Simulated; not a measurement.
# C6H6BN at 2 levels of theory: results, times and hardware

C6H6BN (SMILES Bc1c[nH]cc1C#C) has 14 atoms, and is taken here as neutral and with spin multiplicity 1. A run at the r²SCAN-D4/def2-SVP level (142 basis functions) needed 1.4 s, on 2 threads of an Intel Xeon 6975P-C (Granite Rapids). Every run below took under ten seconds.

Neighbour distances include: C–N 1.35 to 1.36 Å, C–C 1.20 to 1.44 Å, B–C 1.52 Å, N–H 1.01 Å. Single points, computed with an electronic-structure code. Each run used 2 threads of an Intel Xeon 6975P-C (Granite Rapids).

| Method | Basis | Energy (hartree) | HOMO–LUMO gap (eV) | Wall time | Notes |
| --- | --- | --- | --- | --- | --- |
| r²SCAN-D4 | def2-SVP (142 functions) | −311.34675 | 3.62 | 1.4 s | no search from other starts |
| HF | STO-3G (46 functions) | −305.91537 | – | 0.22 s |  |

No ratio is drawn from the two times, since the runs differ in settings.

The r²SCAN-D4/def2-SVP run was launched with `dft run input.yaml --threads 2 --pin off --max-ram 5220MiB --events-out events.jsonl --progress --plain --runs-dir runs`.

Times are wall-clock times, each measured once on a shared host, where other jobs can slow it. The program was a development build of December 2026, and later builds may differ in speed. Unless noted, its times include a search for a lower state from other starts. The results hold for the settings shown, and need not be converged.
